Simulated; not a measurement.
# What HF and r²SCAN cost for CH6BInSi

CH6BInSi has 10 atoms, and is taken here as neutral and with spin multiplicity 1. A run at the r²SCAN-D4/def2-SVP level (102 basis functions) needed 2.2 s, on 2 threads of an Intel Xeon Platinum 8259CL (Cascade Lake). Every run below took under ten seconds.

Neighbour distances include: In–Si 2.76 Å, Si–C 2.02 Å, B–C 1.50 Å, Si–H 1.49 to 1.50 Å. Single points, computed with an electronic-structure code. Each run used 2 threads of an Intel Xeon Platinum 8259CL (Cascade Lake).

| Method | Basis | Energy (hartree) | HOMO–LUMO gap (eV) | Wall time | Notes |
| --- | --- | --- | --- | --- | --- |
| r²SCAN-D4 | def2-SVP (102 functions) | −546.02035 | 2.42 | 2.2 s | no search from other starts; core potential |
| HF | STO-3G (52 functions) | −6033.68125 | – | 0.73 s |  |

No cost ratio is given, since the runs differ in settings.

The r²SCAN-D4/def2-SVP run was launched with `dft run input.yaml --threads 2 --pin off --max-ram 4350MiB --events-out events.jsonl --progress --plain --runs-dir runs`.

Times are wall-clock times, each measured once on a host shared with other jobs, which makes it rough. The program was a development build of December 2026, and later builds may differ in speed. Unless noted, its times include a search for a lower state from other starts. Results belong to these settings; their convergence is not shown here.
